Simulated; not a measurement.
# BH3S at 12 levels of theory: results, times and hardware

BH3S has 5 atoms, and is taken here as neutral and with spin multiplicity 1. A run at the CCSD(T)/aug-cc-pVDZ level (77 basis functions) took 4.8 s, on 1 thread of an Intel Xeon at 2.7 GHz. Every run below took under ten seconds.

Neighbour distances: B–S 1.75 Å, S–H 1.34 to 1.51 Å, B–H 1.17 Å. Single points, run with an electronic-structure code. Each one ran with 1 thread of an Intel Xeon at 2.7 GHz.

| Method | Basis | Energy (hartree) | Correlation energy (hartree) | Wall time | Notes |
| --- | --- | --- | --- | --- | --- |
| PBE | def2-SVP (47 functions) | −424.32950 | – | 0.53 s |  |
| RPBE | def2-SVP (47 functions) | −424.52370 | – | 0.73 s |  |
| B97M-V | def2-SVP (47 functions) | −424.45826 | – | 3.3 s |  |
| r²SCAN-D4 | def2-SVP (47 functions) | −424.50063 | – | 1.6 s |  |
| HF | def2-SVP (47 functions) | −423.64415 | – | 0.40 s |  |
| r²SCAN50-D4 | def2-SVP (47 functions) | −424.48013 | – | 1.6 s |  |
| ωB97M-V | def2-SVP (47 functions) | −424.49051 | – | 2.0 s |  |
| ωB97X | def2-SVP (47 functions) | −424.52639 | – | 2.8 s |  |
| B2PLYP | def2-SVP (47 functions) | −424.36251 | – | 1.4 s | 6 frozen orbitals |
| MP2 | def2-SVP (47 functions) | −423.87745 | −0.23330 | 0.41 s | 6 frozen orbitals |
| RPA@PBE | def2-SVP (47 functions) | −424.06121 | −0.43847 | 0.91 s | 6 frozen orbitals |
| CCSD(T) | def2-SVP (47 functions) | −423.92648 | −0.28233 | 0.57 s | 6 frozen orbitals |
| CCSD(T) | aug-cc-pVDZ (77 functions) | −424.09629 | −0.29799 | 4.8 s | 6 frozen orbitals |

With matching settings and hardware, ωB97M-V/def2-SVP took about 0.62 times as long as B97M-V/def2-SVP, and B2PLYP/def2-SVP about 0.41 times. A ratio under one can come from fewer iterations or a quieter host. No ratio to B97M-V/def2-SVP is drawn for some of the others, because of different settings or a very short run. MP2/def2-SVP gives 83 % of the correlation energy of CCSD(T)/def2-SVP.

The CCSD(T)/aug-cc-pVDZ run was launched with `dft run job.yaml --threads 1 --pin off --max-ram 2610MiB --events-out events.jsonl --progress --plain --runs-dir runs`.

Each time is the wall time of a single run on a shared host, where other jobs can slow it. The times of the program are those of a development build of December 2026. Unless noted, its times include a search for a lower state from other starts. The results hold for the settings shown, and need not be converged.
